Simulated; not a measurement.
What PBE and r²SCAN cost for Ru2Al3

The system is a crystal of composition Ru2Al3. A relaxation of cell and atoms at the r²SCAN level (5 atoms, 16×16×16 k mesh) finished in 11 min, on 1 thread of an Intel Xeon at 2.5 GHz (Skylake/Cascade Lake).

Starting cell: 5 atoms, space group I4/mmm, edges of 7.467 Å, angles of 156.2°, 156.2° and 33.9°, 13.53 Å³ per atom. Relaxations of cell and atoms, run with an electronic-structure code. Settings: no spin polarisation.

Method  Basis        k mesh    Relaxed volume (Å³/atom)  Gap (eV)  Wall time  Hardware
PBE     PAW, 420 eV  16×16×16  13.81                     none      5.8 min    1 thread, Intel Xeon at 2.5 GHz (Skylake/Cascade Lake)
PBEsol  PAW, 420 eV  16×16×16  13.46                     none      4.6 min    1 thread, Intel Xeon at 2.5 GHz (Skylake/Cascade Lake)
r²SCAN  PAW, 650 eV  16×16×16  13.52                     none      11 min     1 thread, Intel Xeon at 2.5 GHz (Skylake/Cascade Lake)
r²SCAN  PAW, 500 eV  18×18×18  13.52                     none      6.2 min    1 thread, Arm Neoverse V2

No ratio to PBE is drawn for r²SCAN (16×16×16 mesh) or r²SCAN (18×18×18 mesh), since the runs differ in hardware or settings.

The r²SCAN (16×16×16 mesh) run was launched with:
    dft run input.yaml --threads 1 --pin off --max-ram 2560MiB --backend cpu --events-out ev --progress --plain --runs-dir out

Each time is the wall time of a single run on a shared host, where other jobs can slow it. The times of the program are those of a development build of December 2026. Results belong to these settings; their convergence is not shown here.
